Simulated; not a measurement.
# ZnSi2NH7: results and run times by method

ZnSi2NH7 (SMILES [SiH3][N]([SiH3])[ZnH]) has 11 atoms, and is taken here as neutral and with spin multiplicity 1. A run at the CCSD(T)/def2-TZVPP level (277 basis functions) needed 3.4 min, on 4 threads of an Arm Neoverse V2.

Neighbour distances: Zn–N 1.84 Å, Si–N 1.72 Å, Zn–H 1.52 Å, Si–H 1.49 Å. Single points, run with an electronic-structure code. Hardware for each run: 4 threads of an Arm Neoverse V2.

| Method | Basis | Energy (hartree) | Correlation energy (hartree) | HOMO–LUMO gap (eV) | Dipole (D) | Wall time | Notes |
| --- | --- | --- | --- | --- | --- | --- | --- |
| LDA | def2-TZVPP (277 functions) | −2411.69992 | – | 4.59 | – | 1.5 s |  |
| BLYP-D4 | def2-TZVPP (277 functions) | −2417.49125 | – | 4.72 | – | 3.0 s |  |
| B97M-V | def2-TZVPP (277 functions) | −2416.91187 | – | 5.15 | – | 13 s |  |
| r²SCAN-D4 | def2-TZVPP (277 functions) | −2417.32477 | – | 5.31 | 0.98 | 6.0 s | also forces |
| HSE06-D4 | def2-TZVPP (277 functions) | −2416.84431 | – | 6.06 | – | 4.7 s |  |
| PBE0-D4 | def2-TZVPP (277 functions) | −2416.86328 | – | 6.83 | – | 4.3 s |  |
| r²SCAN0-D4 | def2-TZVPP (277 functions) | −2417.27279 | – | 7.20 | – | 7.5 s |  |
| B2PLYP | def2-TZVPP (277 functions) | −2416.85366 | – | – | – | 7.0 s | 20 frozen orbitals |
| MP2 | def2-QZVPP (507 functions) | −2415.39704 | −1.05136 | – | – | 25 s | 20 frozen orbitals |
| RPA@PBE | def2-TZVPP (277 functions) | −2415.70338 | −1.50811 | – | – | 6.5 s | 20 frozen orbitals |
| CCSD(T) | def2-TZVPP (277 functions) | −2415.29781 | −1.01567 | – | – | 3.4 min | 20 frozen orbitals |

On like hardware and at like settings, B2PLYP/def2-TZVPP took about 4.7 times as long as LDA/def2-TZVPP, RPA@PBE/def2-TZVPP about 4.3 times and CCSD(T)/def2-TZVPP about 140 times. No ratio to LDA/def2-TZVPP is drawn for r²SCAN-D4/def2-TZVPP or MP2/def2-QZVPP, since the runs differ in settings.

The CCSD(T)/def2-TZVPP run was launched with `dft run in.yaml --threads 4 --pin off --events-out ev --progress --plain --max-ram 11315MiB`.

Each time is the wall time of a single run on a shared host, where other jobs can slow it. The times of the program are those of a development build of December 2026. Unless noted, its times include a search for a lower state from other starts. Results belong to these settings; their convergence is not shown here.
